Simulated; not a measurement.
GaBH4S2O at 11 levels of theory: results, times and hardware

GaBH4S2O has 9 atoms, and is taken here as neutral and with spin multiplicity 1. A run at the CCSD(T)/def2-TZVPP level (250 basis functions) finished in 2.5 min, on 4 threads of an AMD EPYC 7B13 (Zen 3). Every run below took under five minutes.

Neighbour distances include: Ga–S 2.29 to 2.50 Å, S–S 2.09 Å, B–S 1.85 Å, B–O 1.33 Å. Single points, run with an electronic-structure code. Each one ran with 4 threads of an AMD EPYC 7B13 (Zen 3).

Method     Basis                       Energy (hartree)  Correlation energy (hartree)  HOMO–LUMO gap (eV)  Dipole (D)  Wall time  Notes
LDA        def2-TZVPP (250 functions)  −2817.29616       –                             3.74                –           1.4 s
revPBE-D4  def2-TZVPP (250 functions)  −2823.59898       –                             3.85                –           2.2 s
B97M-V     def2-TZVPP (250 functions)  −2823.31084       –                             4.41                –           8.0 s
r²SCAN-D4  def2-TZVPP (250 functions)  −2823.77693       –                             4.23                0.58        5.5 s      also forces
BHLYP-D4   def2-TZVPP (250 functions)  −2823.81892       –                             8.09                –           4.1 s
HSE06-D4   def2-TZVPP (250 functions)  −2823.23131       –                             5.20                –           4.3 s
PBE0-D4    def2-TZVPP (250 functions)  −2823.25213       –                             5.98                –           3.8 s
B2PLYP     def2-TZVPP (250 functions)  −2823.19387       –                             –                   –           6.0 s      21 frozen orbitals
MP2        def2-QZVPP (463 functions)  −2821.65111       −1.23404                      –                   –           22 s       21 frozen orbitals
RPA@PBE    def2-TZVPP (250 functions)  −2821.76738       −1.50317                      –                   –           5.5 s      21 frozen orbitals
CCSD(T)    def2-TZVPP (250 functions)  −2821.35802       −1.00840                      –                   –           2.5 min    21 frozen orbitals

On like hardware and at like settings, B2PLYP/def2-TZVPP took about 4.3 times as long as LDA/def2-TZVPP, RPA@PBE/def2-TZVPP about 3.9 times and CCSD(T)/def2-TZVPP about 100 times. No ratio to LDA/def2-TZVPP is drawn for r²SCAN-D4/def2-TZVPP or MP2/def2-QZVPP, since the runs differ in settings.

The CCSD(T)/def2-TZVPP run was launched with:
    dft run in.yaml --threads 4 --pin off --events-out ev --progress --plain --max-ram 10444MiB

Each time is the wall time of a single run on a host shared with other jobs, which makes it rough. The program was a development build of December 2026, and later builds may differ in speed. Unless noted, its times include a search for a lower state from other starts. The results hold for the settings shown, and need not be converged.
